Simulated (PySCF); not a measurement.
# What HF and B3LYP cost for C4H10FNO2Si

C4H10FNO2Si (SMILES CN[Si](C)(F)OC(C)=O) has 19 atoms, and is taken here as neutral and with spin multiplicity 1. An NMR calculation at the B3LYP/pcSseg-1 level (210 basis functions) took 35 s in PySCF, on 1 thread of an Arm Neoverse V1. Every run below took under a minute.

Neighbour distances include: Si–F 1.61 Å, Si–O 1.66 Å, Si–N 1.71 Å, Si–C 1.89 Å. NMR calculation, computed with PySCF 2.14.0 (with in-house routines). Settings: pcSseg-1 (210 functions); density fitting. B3LYP took 35 s on 1 thread of an Arm Neoverse V1. Result: mean C shielding 124.1 ppm, mean H shielding 30.09 ppm, HOMO–LUMO gap 6.57 eV.

Another geometry was used too. Neighbour distances include: Si–F 1.64 Å, Si–O 1.88 to 2.11 Å, Si–N 1.71 Å, Si–C 1.89 Å. The geometry need not be a minimum. Single point, run with PySCF 2.14.0 (with in-house routines). Settings: pcSseg-1 (210 functions); density fitting. HF took 6.9 s on 1 thread of an Arm Neoverse V1. Result: energy −749.90831 hartree, HOMO–LUMO gap 14.19 eV, dipole 3.65 D.

Each time is the wall time of a single run on a host shared with other jobs, which makes it rough. Results belong to these settings; their convergence is not shown here.
